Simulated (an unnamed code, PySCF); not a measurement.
# Timings for C2H6BCl3S: LDA, RPA@PBE and more

C2H6BCl3S (SMILES C[S+](C)[B-](Cl)(Cl)Cl) has 13 atoms, and is taken here as neutral and with spin multiplicity 1. A run at the RPA@PBE/def2-TZVPP level (345 basis functions) took 9.5 s in the unnamed code, on 4 threads of an Intel Xeon Platinum 8259CL (Cascade Lake).

Neighbour distances: C–S 1.79 Å, B–Cl 1.82 Å, B–S 2.00 Å, C–H 1.09 Å. Single points, computed with the unnamed code. Hardware for each run: 4 threads of an Intel Xeon Platinum 8259CL (Cascade Lake).

| Method | Basis | Energy (hartree) | Correlation energy (hartree) | HOMO–LUMO gap (eV) | Dipole (D) | Wall time | Notes |
| --- | --- | --- | --- | --- | --- | --- | --- |
| LDA | def2-TZVPP (345 functions) | −1876.84405 | – | 5.54 | – | 2.5 s |  |
| revPBE-D4 | def2-TZVPP (345 functions) | −1883.38357 | – | 5.60 | – | 3.5 s |  |
| B97M-V | def2-TZVPP (345 functions) | −1883.25670 | – | 6.28 | – | 13 s |  |
| r²SCAN-D4 | def2-TZVPP (345 functions) | −1883.52268 | – | 6.19 | 6.17 | 7.5 s | also forces |
| BHLYP-D4 | def2-TZVPP (345 functions) | −1883.64686 | – | 10.26 | – | 8.0 s |  |
| HSE06-D4 | def2-TZVPP (345 functions) | −1882.95233 | – | 7.19 | – | 8.0 s |  |
| PBE0-D4 | def2-TZVPP (345 functions) | −1882.99054 | – | 7.97 | – | 7.5 s |  |
| B2PLYP | def2-TZVPP (345 functions) | −1883.07578 | – | – | – | 13 s | 23 frozen orbitals |
| MP2 | def2-TZVPP (345 functions) | −1881.38020 | −1.22559 | – | – | 9.5 s | 23 frozen orbitals |
| RPA@PBE | def2-TZVPP (345 functions) | −1882.09478 | −2.02173 | – | – | 9.5 s | 23 frozen orbitals |
| CCSD(T) | def2-SVP (144 functions) | −1880.46464 | −1.03079 | – | – | 15 s | 23 frozen orbitals |

On like hardware and at like settings, B2PLYP/def2-TZVPP took about 5.0 times as long as LDA/def2-TZVPP, MP2/def2-TZVPP about 3.8 times and RPA@PBE/def2-TZVPP about 3.8 times. No ratio to LDA/def2-TZVPP is drawn for r²SCAN-D4/def2-TZVPP or CCSD(T)/def2-SVP, since the runs differ in settings.

Neighbour distances: C–S 1.79 Å, B–Cl 1.82 Å, B–S 2.00 Å, C–H 1.09 Å. NMR calculations, run with PySCF 2.14.0 (with in-house routines). Settings: pcSseg-2 (364 functions); density fitting. Each one ran with 1 thread of an AMD EPYC 7R43 (Zen 3).

| Method | Mean C shielding (ppm) | Mean H shielding (ppm) | HOMO–LUMO gap (eV) |
| --- | --- | --- | --- |
| KT3 | 159.0 | 29.33 | 5.58 |
| B97-2 | 161.9 | 29.35 | 7.57 |

The RPA@PBE/def2-TZVPP run was launched with `dft run in.yaml --threads 4 --pin off --events-out ev --progress --plain --max-ram 11315MiB`.

Each time is the wall time of a single run on a host shared with other jobs, which makes it rough. The times of the unnamed code are those of a development build of December 2026. Unless noted, its times include a search for a lower state from other starts. The results hold for the settings shown, and need not be converged.
